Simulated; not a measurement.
# The cost of calculations on C3H3LiO

C3H3LiO has 8 atoms, and is taken here as neutral and with spin multiplicity 1. A run at the r²SCAN-D4/def2-SVP level (80 basis functions) finished in 2.4 s, on 2 threads of an Intel Xeon at 2.5 GHz (Skylake/Cascade Lake). Every run below took under ten seconds.

Neighbour distances include: C–O 1.23 Å, C–C 1.36 to 1.43 Å, Li–O 1.85 Å, Li–C 1.98 to 2.54 Å. Single points, computed with an electronic-structure code. Each run used 2 threads of an Intel Xeon at 2.5 GHz (Skylake/Cascade Lake).

| Method | Basis | Energy (hartree) | HOMO–LUMO gap (eV) | Wall time | Notes |
| --- | --- | --- | --- | --- | --- |
| r²SCAN-D4 | def2-SVP (80 functions) | −198.58027 | 2.64 | 2.4 s | no search from other starts |
| HF | STO-3G (28 functions) | −195.09757 | – | 0.53 s |  |

No cost ratio is given, since the runs differ in settings.

The r²SCAN-D4/def2-SVP run was launched with `dft run input.yaml --threads 2 --pin off --max-ram 4350MiB --events-out events.jsonl --progress --plain --runs-dir runs`.

Each time is the wall time of a single run on a shared host, where other jobs can slow it. The times of the program are those of a development build of December 2026. Unless noted, its times include a search for a lower state from other starts. The results hold for the settings shown, and need not be converged.
